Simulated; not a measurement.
# What PBE and r²SCAN cost for Li3Hf3Pb

The system is a periodic cell of composition Li3Hf3Pb. A run at the r²SCAN level (7 atoms, 8×8×6 k mesh) needed 94 s, on 1 thread of an Intel Xeon 6975P-C (Granite Rapids). Every run below took under five minutes.

Cell: 7 atoms, space group P-1, edges of 5.408, 5.391 and 6.134 Å, angles of 111.2°, 92° and 120.1°, 19.86 Å³ per atom. Single points with forces and stress, run with an electronic-structure code. Settings: an 8×8×6 k mesh; no spin polarisation. Hardware for each run: 1 thread of an Intel Xeon 6975P-C (Granite Rapids).

| Method | Basis | Gap (eV) | Pressure (GPa) | Largest force (eV/Å) | Wall time | Notes |
| --- | --- | --- | --- | --- | --- | --- |
| PBE | PAW, 420 eV | none | 0.0 | 0.001 | 3.2 min | also bands on a path, DOS, Bader charges and populations |
| r²SCAN | PAW, 500 eV | none | −0.8 | 0.158 | 94 s |  |

No cost ratio is given, since the runs differ in settings.

The r²SCAN run was launched with `dft run input.yaml --threads 1 --pin off --max-ram 2560MiB --backend cpu --events-out ev --progress --plain --runs-dir out`.

Times are wall-clock times, each measured once on a shared host, where other jobs can slow it. The times of the program are those of a development build of December 2026. The results hold for the settings shown, and need not be converged.
